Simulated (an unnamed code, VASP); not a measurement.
# Timings for Al4BiSb3: PBE, HSE06 and more

The system is a crystal of composition Al4BiSb3. A run at the HSE06 level (8 atoms, 4×4×2 k mesh) finished in 49 s in the unnamed code, on one NVIDIA H100 GPU and 2 threads of an AMD EPYC 7R13 (Zen 3).

Cell: 8 atoms, space group P-4m2, edges of 4.403, 4.403 and 12.432 Å, angles of 90°, 30.12 Å³ per atom. Single points with forces, stress and bands on a path, computed with the unnamed code. Settings: no spin polarisation.

| Method | Basis | k mesh | Gap (eV) | Pressure (GPa) | Largest force (eV/Å) | Wall time | Hardware | Notes |
| --- | --- | --- | --- | --- | --- | --- | --- | --- |
| PBE | PAW, 420 eV | 6×6×2 | 0.95 | 1.2 | 0.030 | 20 s | 2 threads, AMD EPYC 7R13 (Zen 3) | also fields on a grid |
| r²SCAN | PAW, 500 eV | 6×6×2 | 1.30 | 0.0 | 0.004 | 17 s | 2 threads, AMD EPYC 7R13 (Zen 3) | also fields on a grid |
| HSE06 | PAW, 420 eV | 4×4×2 | 1.57 | −0.2 | 0.016 | 49 s | 1 × NVIDIA H100 + 2 threads, AMD EPYC 7R13 (Zen 3) |  |
| PBE0 | PAW, 420 eV | 4×4×2 | 2.18 | −0.3 | 0.018 | 39 s | 1 × NVIDIA H100 + 2 threads, AMD EPYC 7R13 (Zen 3) | also fields on a grid |

No ratio to PBE is drawn for r²SCAN, HSE06 or PBE0, since the runs differ in hardware or settings.

The cell is the same as above. Single points with forces and stress, run with VASP 6.6.1. Settings: no spin polarisation.

| Method | Basis | k mesh | Gap (eV) | Pressure (GPa) | Largest force (eV/Å) | Hardware | Notes |
| --- | --- | --- | --- | --- | --- | --- | --- |
| PBE | PAW (Al, Bi_d, Sb), 500 eV | 6×6×2 | 0.95 | 1.3 | 0.005 | 1 MPI rank, AMD EPYC (Zen 5) | also fields on a grid |
| r²SCAN | PAW (Al, Bi_d, Sb), 550 eV | 6×6×2 | 1.29 | 0.1 | 0.030 | 1 MPI rank, AMD EPYC (Zen 5) |  |
| PBE0 | PAW (Al, Bi_d, Sb), 400 eV | 4×4×2 | 2.22 | −0.7 | 0.023 | 4 MPI ranks, Intel Xeon 6975P-C (Granite Rapids) |  |

Starting cell: 8 atoms, space group P-4m2, edges of 4.440, 4.440 and 12.532 Å, angles of 90°, 30.88 Å³ per atom. Relaxation of cell and atoms, computed with the unnamed code. Settings: plane waves to 500 eV with PAW; a 6×6×2 k mesh; no spin polarisation. r²SCAN took 50 s on 2 threads of an AMD EPYC 7R13 (Zen 3). Result: relaxed volume 30.12 Å³/atom, gap 1.30 eV.

The r²SCAN (unnamed code, relaxation) run was launched with `dft run input.yaml --threads 2 --pin off --max-ram 20275MiB --backend cpu --events-out ev --progress --plain --runs-dir out`.

Times are wall-clock times, each measured once on a shared host, where other jobs can slow it. Other jobs may have used the GPU too. The unnamed code was a development build of December 2026, and later builds may differ in speed. Gaps are read on the k mesh, which can miss the band edges. Results belong to these settings; their convergence is not shown here.
